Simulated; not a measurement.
C9H18N2OTi at 11 levels of theory: results, times and hardware

C9H18N2OTi has 31 atoms, and is taken here as neutral and with spin multiplicity 1. A run at the CCSD(T)/def2-TZVPP level (688 basis functions) needed 5.6 min, on one NVIDIA H100 GPU and 10 threads of an AMD EPYC 7R13 (Zen 3). Every run below took under ten minutes.

Neighbour distances include: Ti–O 1.85 Å, Ti–N 1.91 to 1.92 Å, Ti–C 2.36 to 2.91 Å, C–N 1.44 to 1.45 Å. Single points, run with an electronic-structure code. Each run used one NVIDIA H100 GPU and 10 threads of an AMD EPYC 7R13 (Zen 3).

Method     Basis                        Energy (hartree)  Correlation energy (hartree)  HOMO–LUMO gap (eV)  Dipole (D)  Wall time  Notes
LDA        def2-TZVPP (688 functions)   −1381.58176       –                             2.78                –           2.3 s
BLYP-D4    def2-TZVPP (688 functions)   −1388.17329       –                             2.85                –           2.5 s
B97M-V     def2-TZVPP (688 functions)   −1388.08590       –                             3.22                –           3.9 s
r²SCAN-D4  def2-TZVPP (688 functions)   −1387.99512       –                             3.15                1.70        3.6 s      also forces
HSE06-D4   def2-TZVPP (688 functions)   −1387.45310       –                             4.21                –           3.3 s
LC-ωPBE    def2-TZVPP (688 functions)   −1387.76642       –                             9.73                –           3.3 s
PBE0-D4    def2-TZVPP (688 functions)   −1387.49372       –                             4.98                –           2.8 s
PBE-QIDH   def2-TZVPP (688 functions)   −1387.28585       –                             –                   –           4.8 s      17 frozen orbitals
MP2        def2-QZVPP (1317 functions)  −1386.60797       −2.85074                      –                   –           10 s       17 frozen orbitals
RPA@PBE    def2-TZVPP (688 functions)   −1387.76488       −4.23195                      –                   –           7.0 s      17 frozen orbitals
CCSD(T)    def2-TZVPP (688 functions)   −1386.57806       −2.85947                      –                   –           5.6 min    17 frozen orbitals

No ratio to LDA/def2-TZVPP is drawn for the higher levels, because of different settings or a GPU on a shared host.

The CCSD(T)/def2-TZVPP run was launched with:
    dft run in.yaml --threads 10 --pin off --events-out ev --progress --plain --max-ram 110592MiB --backend cuda --devices 0, --max-vram 75GiB

Each time is the wall time of a single run on a host shared with other jobs, which makes it rough. The program was a development build of December 2026, and later builds may differ in speed. Unless noted, its times include a search for a lower state from other starts. The results hold for the settings shown, and need not be converged.
